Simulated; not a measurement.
# CH4NOS at 2 levels of theory: results, times and hardware

CH4NOS (SMILES NCS[O-]) has 8 atoms, and is taken here with a charge of −1 and with spin multiplicity 1. A run at the r²SCAN-D4/def2-SVPD level (122 basis functions) took 2.1 s, on 2 threads of an Arm Neoverse V1. Every run below took under ten seconds.

Neighbour distances include: S–O 1.57 Å, C–S 1.89 Å, C–N 1.44 Å, N–H 1.02 to 1.05 Å. Single points, run with an electronic-structure code. Hardware for each run: 2 threads of an Arm Neoverse V1.
- r²SCAN-D4 (def2-SVPD, 122 functions; no search from other starts): 2.1 s; energy −568.31798 hartree
- HF (STO-3G, 28 functions): 0.10 s; energy −560.20819 hartree

No ratio is drawn from the two times, since the runs differ in settings.

The r²SCAN-D4/def2-SVPD run was launched with `dft run input.yaml --threads 2 --pin off --max-ram 4350MiB --events-out events.jsonl --progress --plain --runs-dir runs`.

Each time is the wall time of a single run on a host shared with other jobs, which makes it rough. The times of the program are those of a development build of December 2026. Unless noted, its times include a search for a lower state from other starts. The results hold for the settings shown, and need not be converged.
